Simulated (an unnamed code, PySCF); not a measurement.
Timings for C2H2F6Ge: PBE, CCSD(T) and more

C2H2F6Ge has 11 atoms, and is taken here as neutral and with spin multiplicity 1. A run at the CCSD(T)/def2-SVP level (154 basis functions) finished in 66 s in the unnamed code, on 4 threads of an Arm Neoverse V2, building on an earlier run.

Neighbour distances: Ge–C 1.99 Å, C–F 1.34 to 1.35 Å, Ge–H 1.53 Å. Single points, run with the unnamed code. Settings: no search from other starts. Each run used 4 threads of an Arm Neoverse V2.

Method     Basis                       Energy (hartree)  Correlation energy (hartree)  HOMO–LUMO gap (eV)  Dipole (D)  Wall time  Notes
PBE-D4     def2-TZVP (308 functions)   −2752.82047       –                             7.28                –           2.9 s      started from an earlier run
B97M-V     def2-TZVP (308 functions)   −2753.17041       –                             7.91                –           13 s       started from an earlier run
r²SCAN-D4  def2-TZVP (308 functions)   −2753.48921       –                             7.90                2.09        6.5 s      started from an earlier run; also forces
HF         cc-pVTZ-DK (311 functions)  −2771.43366       –                             –                   –           3.0 s
B3LYP-D4   def2-TZVP (308 functions)   −2753.83005       –                             9.19                –           5.5 s      started from an earlier run
BHLYP-D4   def2-TZVP (308 functions)   −2753.49618       –                             12.03               –           6.0 s      started from an earlier run
PBE0-D4    def2-TZVP (308 functions)   −2752.86694       –                             9.67                –           6.0 s      started from an earlier run
MP2        def2-TZVP (308 functions)   −2751.23669       −2.04978                      –                   –           7.5 s      17 frozen orbitals; started from an earlier run
RPA@PBE    def2-TZVP (308 functions)   −2752.12607       −3.07885                      –                   –           10 s       17 frozen orbitals; started from an earlier run
CCSD(T)    def2-SVP (154 functions)    −2749.72704       −1.64515                      –                   –           66 s       17 frozen orbitals; started from an earlier run

No ratio to PBE-D4/def2-TZVP is drawn for the higher levels, because of different settings or a start from an earlier run.

Another geometry was used too. Neighbour distances: Ge–C 2.01 Å, C–F 1.34 Å, Ge–H 1.50 Å. TDDFT calculations with polarisability, run with PySCF 2.14.0 (with in-house routines). Settings: def2-SVPD (232 functions); density fitting.

Method  Lowest singlet excitation (eV)  HOMO–LUMO gap (eV)  Notes
PBE     7.57                            7.15                3 singlets and 5 triplets; Tamm–Dancoff
PBE0    8.43                            9.49                6 singlets and 2 triplets

The CCSD(T)/def2-SVP run was launched with:
    dft run in.yaml --threads 4 --pin off --events-out ev --progress --plain --max-ram 4787MiB

Each time is the wall time of a single run on a host shared with other jobs, which makes it rough. The times of the unnamed code are those of a development build of December 2026. Results belong to these settings; their convergence is not shown here.
